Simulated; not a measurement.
# Timings for CuAl15N15: PBE, HSE06 and more

The system is a supercell of composition CuAl15N15 with a charge of −1 per cell. A run at the HSE06 level (31 atoms, 1×1×1 shifted k mesh) took 9.1 s, on one NVIDIA H100 GPU and 2 threads of an AMD EPYC 7R13 (Zen 3), building on an earlier run. Every run below took under ten seconds.

Cell: 31 atoms, edges of 6.260, 6.260 and 10.036 Å, angles of 90°, 90° and 120°, 10.99 Å³ per atom. Single points with forces, computed with an electronic-structure code. Settings: a 1×1×1 shifted k mesh; no spin polarisation. Hardware for each run: one NVIDIA H100 GPU and 2 threads of an AMD EPYC 7R13 (Zen 3).
- PBE (plane waves to 550 eV with PAW): 5.1 s; gap 2.98 eV, largest force 0.014 eV/Å
- r²SCAN (plane waves to 500 eV with PAW): 6.2 s; gap 3.34 eV, largest force 0.222 eV/Å
- HSE06 (plane waves to 420 eV with PAW; started from an earlier run; also populations and analysis of states): 9.1 s; gap 4.20 eV, largest force 0.331 eV/Å

No ratio to PBE is drawn for r²SCAN or HSE06, since the runs differ in settings. At one k point in this cell, the results of HSE06 may be off.

Times are wall-clock times, each measured once on a host shared with other jobs, which makes it rough. Other jobs may have used the GPU too. The program was a development build of December 2026, and later builds may differ in speed. Gaps lie between the cell's highest filled and lowest empty level on the k mesh. The 1×1×1 mesh is coarse, and a denser one would cost more. Results belong to these settings; their convergence is not shown here.
